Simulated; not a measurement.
# How long does HSE06 take for Si15C16P?

The system is a supercell of composition Si15C16P with a charge of +1 per cell. A run at the HSE06 level (32 atoms, 1×1×1 shifted k mesh) finished in 17 s, on one NVIDIA H100 GPU and 2 threads of an AMD EPYC 7R13 (Zen 3), building on an earlier run. Every run below took under a minute.

Cell: 32 atoms, edges of 6.188, 6.188 and 10.129 Å, angles of 90°, 90° and 120°, 10.50 Å³ per atom. Single points with forces, computed with an electronic-structure code. Settings: a 1×1×1 shifted k mesh; no spin polarisation. Each run used one NVIDIA H100 GPU and 2 threads of an AMD EPYC 7R13 (Zen 3).

| Method | Basis | Gap (eV) | Largest force (eV/Å) | Wall time | Notes |
| --- | --- | --- | --- | --- | --- |
| LDA | PAW, 420 eV | 3.97 | 0.067 | 6.5 s |  |
| PBE | PAW, 550 eV | 4.05 | 0.014 | 6.0 s |  |
| r²SCAN | PAW, 500 eV | 4.50 | 0.048 | 8.5 s |  |
| HSE06 | PAW, 420 eV | – | 0.076 | 17 s | started from an earlier run; also populations and analysis of states |

No ratio to PBE is drawn for r²SCAN or HSE06, since the runs differ in settings. At one k point in this cell, the results of HSE06 may be off.

Times are wall-clock times, each measured once on a shared host, where other jobs can slow it. Other jobs may have used the GPU too. The program was a development build of December 2026, and later builds may differ in speed. Gaps lie between the cell's highest filled and lowest empty level on the k mesh. The 1×1×1 mesh is coarse, and a denser one would cost more. The results hold for the settings shown, and need not be converged.
